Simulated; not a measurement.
# Timings for CH5AlF2Si: HF and r²SCAN

CH5AlF2Si (SMILES C[Si+](F)[AlH2-][F]) has 10 atoms, and is taken here as neutral and with spin multiplicity 1. A run at the r²SCAN-D4/def2-SVP level (103 basis functions) took 2.0 s, on 2 threads of an Arm Neoverse V1. Every run below took under ten seconds.

Neighbour distances include: Al–Si 2.50 Å, Si–F 1.62 Å, Al–F 1.66 Å, Si–C 1.91 Å. Single points, computed with an electronic-structure code. Each one ran with 2 threads of an Arm Neoverse V1.

| Method | Basis | Energy (hartree) | Wall time | Notes |
| --- | --- | --- | --- | --- |
| r²SCAN-D4 | def2-SVP (103 functions) | −772.27708 | 2.0 s | no search from other starts |
| HF | STO-3G (38 functions) | −761.02166 | 0.16 s |  |

No ratio is drawn from the two times, since the runs differ in settings.

The r²SCAN-D4/def2-SVP run was launched with `dft run input.yaml --threads 2 --pin off --max-ram 4350MiB --events-out events.jsonl --progress --plain --runs-dir runs`.

Times are wall-clock times, each measured once on a host shared with other jobs, which makes it rough. The program was a development build of December 2026, and later builds may differ in speed. Unless noted, its times include a search for a lower state from other starts. The results hold for the settings shown, and need not be converged.
